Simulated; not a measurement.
How long does CCSDT(Q) take for GeHBr2?

GeHBr2 has 4 atoms, and is taken here as neutral and with spin multiplicity 2. A run at the CCSDT(Q)/cc-pVDZ level (86 basis functions) took 7.5 s, on one NVIDIA H100 GPU and 2 threads of an AMD EPYC 7R13 (Zen 3). Every run below took under a minute.

Neighbour distances: Ge–Br 2.31 Å, Ge–H 1.56 Å. Single points, computed with an electronic-structure code. Settings: cc-pVDZ (86 functions); unrestricted.

Method    Energy (hartree)  Correlation energy (hartree)  Dipole (D)  Wall time  Hardware                                            Notes
PBE       −7224.79149       –                             –           4.0 s      1 thread, AMD EPYC 7R13 (Zen 3)
r²SCAN    −7225.84135       –                             1.53        10 s       1 thread, AMD EPYC 7R13 (Zen 3)                     also forces
HF        −7220.75173       –                             –           3.7 s      1 thread, AMD EPYC 7R13 (Zen 3)
B3LYP     −7225.98000       –                             –           6.0 s      1 thread, AMD EPYC 7R13 (Zen 3)
PBE0      −7225.02409       –                             1.57        8.0 s      1 thread, AMD EPYC 7R13 (Zen 3)                     also forces
r²SCANh   −7225.83304       –                             –           12 s       1 thread, AMD EPYC 7R13 (Zen 3)
B2PLYP    −7224.59218       –                             –           6.5 s      1 thread, AMD EPYC 7R13 (Zen 3)                     42 frozen orbitals
RPA@PBE   −7221.21754       −0.51386                      –           4.5 s      1 thread, AMD EPYC 7R13 (Zen 3)                     42 frozen orbitals
CCSD(T)   −7221.09177       −0.34004                      –           20 s       1 thread, AMD EPYC 7R13 (Zen 3)                     42 frozen orbitals; also forces
CCSDT(Q)  −7221.09348       −0.34174                      –           7.5 s      1 × NVIDIA H100 + 2 threads, AMD EPYC 7R13 (Zen 3)  42 frozen orbitals

No ratio to PBE is drawn for the higher levels, because of different hardware or settings or searches for a lower state. CCSDT(Q) lies 1.71 millihartree below CCSD(T).

The CCSDT(Q) run was launched with:
    dft run in.yaml --threads 2 --pin off --events-out ev --progress --plain --max-ram 15360MiB --backend cuda --devices 0, --max-vram 18GiB

Each time is the wall time of a single run on a shared host, where other jobs can slow it. Other jobs may have used the GPU too. The times of the program are those of a development build of December 2026. Unless noted, its times include a search for a lower state from other starts. Results belong to these settings; their convergence is not shown here.
